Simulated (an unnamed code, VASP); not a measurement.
# What PBE and HSE06 cost for La15YO23

The system is a supercell of composition La15YO23. A run at the HSE06 level (39 atoms, 1×1×1 shifted k mesh) finished in 3.8 min in the unnamed code, on 8 threads of an Intel Xeon at 2.5 GHz (Skylake/Cascade Lake).

Cell: 39 atoms, edges of 7.881, 7.881 and 12.376 Å, angles of 90°, 90° and 120°, 17.07 Å³ per atom. Single points with forces, computed with the unnamed code. Settings: no spin polarisation. Each one ran with 8 threads of an Intel Xeon at 2.5 GHz (Skylake/Cascade Lake).
- LDA (plane waves to 420 eV with PAW (an earlier set); 1×1×1 shifted mesh): 14 s; gap 0.51 eV, largest force 0.405 eV/Å
- PBE (plane waves to 420 eV with PAW (an earlier set); 2×2×2 shifted mesh): 35 s; gap 0.61 eV, largest force 0.212 eV/Å
- r²SCAN (plane waves to 500 eV with PAW (an earlier set); 1×1×1 shifted mesh): 21 s; gap 0.79 eV, largest force 0.073 eV/Å
- HSE06 (plane waves to 420 eV with PAW (an earlier set); 1×1×1 shifted mesh): 3.8 min; gap 1.39 eV, largest force 0.272 eV/Å

At the same numerical settings on the same kind of machine, HSE06 took about 16 times as long as LDA. No ratio to LDA is drawn for r²SCAN, since the runs differ in settings. The gap is 0.88 eV wider with HSE06 than with LDA.

Cell: 39 atoms, edges of 7.881, 7.881 and 12.376 Å, angles of 90°, 90° and 120°, 17.07 Å³ per atom. Its atoms' positions may differ from those above. Single point with forces, stress and fields on a grid, computed with VASP 6.6.1. Settings: plane waves to 520 eV with PAW (La, O, Y_sv); a 1×1×1 k mesh; no spin polarisation; PBE0 (PRECFOCK = Fast). Result: gap 2.95 eV, pressure −2.2 GPa, largest force 0.165 eV/Å.

The HSE06 run was launched with `dft run input.yaml --threads 8 --pin off --max-ram 19783MiB --backend cpu --events-out ev --progress --plain --runs-dir out`.

Times are wall-clock times, each measured once on a host shared with other jobs, which makes it rough. The times of the unnamed code are those of a development build of December 2026. Gaps lie between the cell's highest filled and lowest empty level on the k mesh. The 1×1×1 mesh is coarse, and a denser one would cost more. Results belong to these settings; their convergence is not shown here.
